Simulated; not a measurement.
# The cost of calculations on CH5FGeSn

CH5FGeSn (SMILES [CH3][GeH2][Sn][F]) has 9 atoms, and is taken here as neutral and with spin multiplicity 3, which need not be its ground state. A run at the PBE0/def2-TZVPD level (232 basis functions) finished in 14 s, on 2 threads of an Arm Neoverse V1. Every run below took under a minute.

Neighbour distances include: Sn–Ge 2.73 Å, Sn–F 1.98 Å, Ge–C 1.98 Å, Ge–H 1.55 to 1.56 Å. Single point, computed with an electronic-structure code. Settings: def2-TZVPD (232 functions); unrestricted; core potential. PBE0 took 14 s on 2 threads of an Arm Neoverse V1. Result: energy −2431.91268 hartree.

Another geometry was used too. Neighbour distances include: Sn–Ge 2.69 Å, Sn–F 2.04 Å, Ge–C 2.00 Å, Ge–H 1.54 Å. Single point, run with an electronic-structure code. Settings: def2-SVP (111 functions); unrestricted; no search from other starts; core potential. r²SCAN-D4 took 4.5 s on 2 threads of an Arm Neoverse V1. Result: energy −2431.86655 hartree.

The PBE0/def2-TZVPD run was launched with `dft run input.yaml --threads 2 --pin off --max-ram 4350MiB --events-out events.jsonl --progress --plain --runs-dir runs`.

Times are wall-clock times, each measured once on a shared host, where other jobs can slow it. The times of the program are those of a development build of December 2026. Unless noted, its times include a search for a lower state from other starts. The results hold for the settings shown, and need not be converged.
